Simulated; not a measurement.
The cost of calculations on GaAlPH

GaAlPH has 4 atoms, and is taken here with a charge of +1 and with spin multiplicity 2. A run at the CCSDT(Q)/cc-pVTZ level (125 basis functions) took 42 s, on one NVIDIA H100 GPU and 2 threads of an AMD EPYC 7R13 (Zen 3). Every run below took under a minute.

Neighbour distances: Ga–P 2.16 Å, Ga–Al 2.71 Å, P–H 1.44 Å. Single points, run with an electronic-structure code. Settings: cc-pVTZ (125 functions).

Method    Energy (hartree)  Correlation energy (hartree)  Wall time  Hardware                                            Notes
PBE       −2508.40521       –                             8.5 s      1 × NVIDIA H100 + 2 threads, AMD EPYC 7R13 (Zen 3)  unrestricted
B97M-V    −2508.47290       –                             26 s       1 × NVIDIA H100 + 2 threads, AMD EPYC 7R13 (Zen 3)  unrestricted
r²SCAN    −2508.91607       –                             12 s       1 × NVIDIA H100 + 2 threads, AMD EPYC 7R13 (Zen 3)  unrestricted
HF        −2506.28817       –                             48 s       1 thread, AMD EPYC 7R13 (Zen 3)                     unrestricted
B3LYP     −2509.08164       –                             8.0 s      1 × NVIDIA H100 + 2 threads, AMD EPYC 7R13 (Zen 3)  unrestricted
PBE0      −2508.49358       –                             11 s       1 × NVIDIA H100 + 2 threads, AMD EPYC 7R13 (Zen 3)  unrestricted
ωB97M-V   −2508.85620       –                             14 s       1 × NVIDIA H100 + 2 threads, AMD EPYC 7R13 (Zen 3)  unrestricted
B2PLYP    −2508.33745       –                             13 s       1 × NVIDIA H100 + 2 threads, AMD EPYC 7R13 (Zen 3)  24 frozen orbitals; unrestricted
RPA@PBE   −2506.69036       −0.45358                      17 s       1 × NVIDIA H100 + 2 threads, AMD EPYC 7R13 (Zen 3)  24 frozen orbitals; unrestricted
CCSD(T)   −2506.55600       −0.27308                      21 s       1 × NVIDIA H100 + 2 threads, AMD EPYC 7R13 (Zen 3)  24 frozen orbitals; restricted open-shell
CCSDT(Q)  −2506.55830       −0.27009                      42 s       1 × NVIDIA H100 + 2 threads, AMD EPYC 7R13 (Zen 3)  24 frozen orbitals; unrestricted

No ratio to PBE is drawn for the higher levels, because of different settings or searches for a lower state. ⟨S²⟩ of the unrestricted determinant reaches 1.01, against 0.75 for a pure spin state. The T1 diagnostic reaches 0.072, so coupled cluster is less dependable here than usual.

Another geometry was used too. Neighbour distances: Ga–P 2.17 Å, Ga–Al 2.47 Å, P–H 1.43 Å. Single points, computed with an electronic-structure code. Settings: cc-pVDZ (68 functions); unrestricted. Each run used 1 thread of an Arm Neoverse V1.

Method  Energy (hartree)  Correlation energy (hartree)  Wall time  Notes
PBE     −2508.30640       –                             20 s
MP2     −2506.34802       −0.16252                      47 s       24 frozen orbitals; also forces

No cost ratio is given, since the runs differ in settings. ⟨S²⟩ of the unrestricted determinant reaches 1.26, against 0.75 for a pure spin state.

The CCSDT(Q)/cc-pVTZ run was launched with:
    dft run in.yaml --threads 2 --pin off --events-out ev --progress --plain --max-ram 16896MiB --backend cuda --devices 0, --max-vram 18GiB

Times are wall-clock times, each measured once on a shared host, where other jobs can slow it. Other jobs may have used the GPU too. The program was a development build of December 2026, and later builds may differ in speed. Unless noted, its times include a search for a lower state from other starts. The results hold for the settings shown, and need not be converged.
